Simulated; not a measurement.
# C2H8AlNS: results and run times by method

C2H8AlNS has 13 atoms, and is taken here as neutral and with spin multiplicity 1. A run at the r²SCAN-D4/def2-SVP level (118 basis functions) finished in 1.3 s, on 2 threads of an Intel Xeon 6975P-C (Granite Rapids).

Neighbour distances include: Al–S 2.32 Å, Al–C 1.99 to 2.06 Å, C–N 1.32 Å, S–H 1.33 Å. Single points, run with an electronic-structure code. Each run used 2 threads of an Intel Xeon 6975P-C (Granite Rapids).
- r²SCAN-D4 (def2-SVP, 118 functions; no search from other starts): 1.3 s; energy −775.97329 hartree, HOMO–LUMO gap 4.04 eV
- HF (STO-3G, 41 functions): 0.16 s; energy −765.37363 hartree

No ratio is drawn from the two times, since the runs differ in settings.

The r²SCAN-D4/def2-SVP run was launched with `dft run input.yaml --threads 2 --pin off --max-ram 5220MiB --events-out events.jsonl --progress --plain --runs-dir runs`.

Each time is the wall time of a single run on a shared host, where other jobs can slow it. The program was a development build of December 2026, and later builds may differ in speed. Unless noted, its times include a search for a lower state from other starts. Results belong to these settings; their convergence is not shown here.
